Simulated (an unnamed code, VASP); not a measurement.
# PdCu3: results and run times by method

The system is a crystal of composition PdCu3. A run at the B3LYP level (4 atoms, 4×4×4 k mesh) finished in 16 s in the unnamed code, on one NVIDIA H100 GPU and 2 threads of an AMD EPYC 7R13 (Zen 3).

Cell: 4 atoms, space group Pm-3m, edges of 3.690 Å, angles of 90°, 12.56 Å³ per atom. Single points with forces and stress, computed with the unnamed code. Settings: no spin polarisation.

| Method | Basis | k mesh | Gap (eV) | Pressure (GPa) | Wall time | Hardware | Notes |
| --- | --- | --- | --- | --- | --- | --- | --- |
| PBE | PAW, 420 eV | 6×6×6 | none | 3.7 | 2.5 s | 1 thread, Arm Neoverse V2 |  |
| r²SCAN | PAW, 500 eV | 4×4×4 | none | −2.9 | 6.5 s | 2 threads, AMD EPYC 7R13 (Zen 3) | also bands on a path |
| HF | PAW, 420 eV | 4×4×4 | none | 23.4 | 17 s | 1 × NVIDIA H100 + 2 threads, AMD EPYC 7R13 (Zen 3) |  |
| B3LYP | PAW, 420 eV | 4×4×4 | none | 10.0 | 16 s | 1 × NVIDIA H100 + 2 threads, AMD EPYC 7R13 (Zen 3) | also fields on a grid |
| PBE0 | PAW, 420 eV | 4×4×4 | none | 2.6 | 32 s | 1 × NVIDIA H100 + 2 threads, AMD EPYC 7R13 (Zen 3) | also fields on a grid |
| PBEsol0 | PAW, 420 eV | 4×4×4 | none | −3.5 | 26 s | 1 × NVIDIA H100 + 2 threads, AMD EPYC 7R13 (Zen 3) | also fields on a grid |

No ratio to PBE is drawn for the higher levels, since the runs differ in hardware and settings.

The starting cell is the same as above. Relaxations of cell and atoms, computed with VASP 6.6.1. Settings: plane waves to 600 eV with PAW (Cu, Pd); no spin polarisation. Hardware for each run: 1 MPI rank on an AMD EPYC (Zen 5).

| Method | k mesh | Relaxed volume (Å³/atom) | Gap (eV) |
| --- | --- | --- | --- |
| PBEsol | 13×13×13 | 12.24 | none |
| r²SCAN | 10×10×10 | 12.44 | none |

r²SCAN includes a first step with PBE.

Each step of the r²SCAN (VASP) run was launched with `mpirun -np 1 vasp_std > vasp.out`.

Each time is the wall time of a single run on a shared host, where other jobs can slow it. Other jobs may have used the GPU too. The times of the unnamed code are those of a development build of December 2026. Results belong to these settings; their convergence is not shown here.
